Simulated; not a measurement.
# Timings for SrZrO2: PBE, r²SCAN and more

The system is a crystal of composition SrZrO2. A run at the r²SCAN level (4 atoms, 12×12×14 k mesh) took 2.1 min, on 1 thread of an Arm Neoverse V1. Every run below took under five minutes.

Cell: 4 atoms, space group P4/mmm, edges of 4.226, 4.226 and 3.645 Å, angles of 90°, 16.27 Å³ per atom. Single points with forces, stress, bands on a path, DOS, Bader charges and populations, computed with an electronic-structure code. Settings: a 12×12×14 k mesh; no spin polarisation. Each run used 1 thread of an Arm Neoverse V1.

| Method | Basis | Gap (eV) | Pressure (GPa) | Wall time | Notes |
| --- | --- | --- | --- | --- | --- |
| PBE | PAW, 420 eV | none | 0.0 | 75 s | also fields on a grid |
| PBEsol | PAW, 420 eV | none | −4.5 | 71 s | also fields on a grid |
| r²SCAN | PAW, 500 eV | none | −1.9 | 2.1 min |  |

No ratio to PBE is drawn for r²SCAN, since the runs differ in settings.

The r²SCAN run was launched with `dft run input.yaml --threads 1 --pin off --max-ram 2560MiB --backend cpu --events-out ev --progress --plain --runs-dir out`.

Times are wall-clock times, each measured once on a shared host, where other jobs can slow it. The program was a development build of December 2026, and later builds may differ in speed. Results belong to these settings; their convergence is not shown here.
